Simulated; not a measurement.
# The cost of calculations on WCl4

The system is a crystal of composition WCl4. A run at the HSE06 level (10 atoms, 4×4×4 k mesh) needed 64 s, on 8 threads of an Intel Xeon 6975P-C (Granite Rapids).

Cell: 10 atoms, space group C2/m, edges of 6.910, 6.910 and 8.376 Å, angles of 125.5°, 125.5° and 55.2°, 24.82 Å³ per atom. Single points with forces and stress, run with an electronic-structure code. Settings: no spin polarisation.

| Method | Basis | k mesh | Gap (eV) | Pressure (GPa) | Largest force (eV/Å) | Wall time | Hardware |
| --- | --- | --- | --- | --- | --- | --- | --- |
| PBEsol | PAW (an earlier set), 420 eV | 4×4×4 | 0.27 | 0.0 | 0.001 | 4.7 s | 4 threads, Intel Xeon at 2.3 GHz |
| r²SCAN | PAW (an earlier set), 500 eV | 8×8×6 | 0.46 | 1.4 | 0.295 | 13 s | 4 threads, AMD EPYC 9R45 (Zen 5) |
| HSE06 | PAW (an earlier set), 420 eV | 4×4×4 | 1.23 | 0.8 | 0.558 | 64 s | 8 threads, Intel Xeon 6975P-C (Granite Rapids) |

No ratio to PBEsol is drawn for r²SCAN or HSE06, since the runs differ in hardware or settings. The gap is 0.96 eV wider with HSE06 than with PBEsol.

Starting cell: 10 atoms, space group C2/m, edges of 6.898, 6.898 and 8.289 Å, angles of 125.3°, 125.3° and 55.9°, 24.72 Å³ per atom. Relaxations of cell and atoms, run with an electronic-structure code. Settings: an 8×8×6 k mesh; no spin polarisation.

| Method | Basis | Relaxed volume (Å³/atom) | Gap (eV) | Wall time | Hardware | Notes |
| --- | --- | --- | --- | --- | --- | --- |
| PBEsol | PAW (an earlier set), 420 eV | 24.82 | 0.23 | 2.7 min | 4 threads, AMD EPYC 7R43 (Zen 3) | also fields on a grid |
| r²SCAN | PAW (an earlier set), 500 eV | 24.79 | 0.47 | 4.3 min | 4 threads, Arm Neoverse V1 |  |

No ratio is drawn from the two times, since the runs differ in hardware and settings.

The HSE06 run was launched with `dft run input.yaml --threads 8 --pin off --max-ram 22528MiB --backend cpu --events-out ev --progress --plain --runs-dir out`.

Each time is the wall time of a single run on a host shared with other jobs, which makes it rough. The times of the program are those of a development build of December 2026. Gaps are read on the k mesh, which can miss the band edges. Results belong to these settings; their convergence is not shown here.
